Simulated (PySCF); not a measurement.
C5H10F4Si2 at 2 levels of theory: results, times and hardware

C5H10F4Si2 (SMILES C[Si]1(C(F)(F)F)CCC[SiH]1F) has 21 atoms, and is taken here as neutral and with spin multiplicity 1. An NMR calculation at the PBE0/pcSseg-1 level (251 basis functions) took 29 s in PySCF, on 2 threads of an AMD EPYC 9R14 (Zen 4). Every run below took under five minutes.

Neighbour distances include: Si–Si 2.34 Å, Si–F 1.63 Å, Si–C 1.87 to 1.93 Å, C–F 1.34 to 1.35 Å. NMR calculations, run with PySCF 2.14.0 (with in-house routines). Settings: density fitting. Each run used 2 threads of an AMD EPYC 9R14 (Zen 4).

Method  Basis                     Mean C shielding (ppm)  Mean H shielding (ppm)  HOMO–LUMO gap (eV)  Wall time  Notes
KT2     pcSseg-2 (550 functions)  143.1                   29.58                   4.73                1.9 min
PBE0    pcSseg-1 (251 functions)  148.3                   29.88                   7.02                29 s       also field gradients

No ratio is drawn from the two times, since the runs differ in settings.

Times are wall-clock times, each measured once on a host shared with other jobs, which makes it rough. The results hold for the settings shown, and need not be converged.
